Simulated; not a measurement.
What PBE and HSE06 cost for LiInTe2

The system is a crystal of composition LiInTe2. A run at the HSE06 level (4 atoms, 4×4×4 k mesh) finished in 32 s, on 2 threads of an AMD EPYC 9R45 (Zen 5). Every run below took under a minute.

Cell: 4 atoms, space group P4/mmm, edges of 4.261, 4.261 and 5.990 Å, angles of 90°, 27.18 Å³ per atom. Single points with forces and stress, run with an electronic-structure code. Settings: no spin polarisation. Each one ran with 2 threads of an AMD EPYC 9R45 (Zen 5).

Method  Basis        k mesh  Gap (eV)  Pressure (GPa)  Wall time  Notes
PBE     PAW, 420 eV  6×6×4   none      0.7             2.1 s      also bands on a path
r²SCAN  PAW, 500 eV  6×6×4   none      0.0             3.0 s      also bands on a path
HSE06   PAW, 420 eV  4×4×4   none      −0.5            32 s

No ratio to PBE is drawn for r²SCAN or HSE06, since the runs differ in settings.

Starting cell: 4 atoms, space group P4/mmm, edges of 4.288, 4.288 and 6.026 Å, angles of 90°, 27.70 Å³ per atom. Relaxation of cell and atoms, computed with an electronic-structure code. Further output: fields on a grid. Settings: plane waves to 500 eV with PAW; a 6×6×4 k mesh; no spin polarisation. r²SCAN took 9.6 s on 2 threads of an AMD EPYC 9R45 (Zen 5). Result: relaxed volume 27.18 Å³/atom, no gap.

The HSE06 run was launched with:
    dft run input.yaml --threads 2 --pin off --max-ram 2211MiB --backend cpu --events-out ev --progress --plain --runs-dir out

Times are wall-clock times, each measured once on a shared host, where other jobs can slow it. The times of the program are those of a development build of December 2026. Results belong to these settings; their convergence is not shown here.
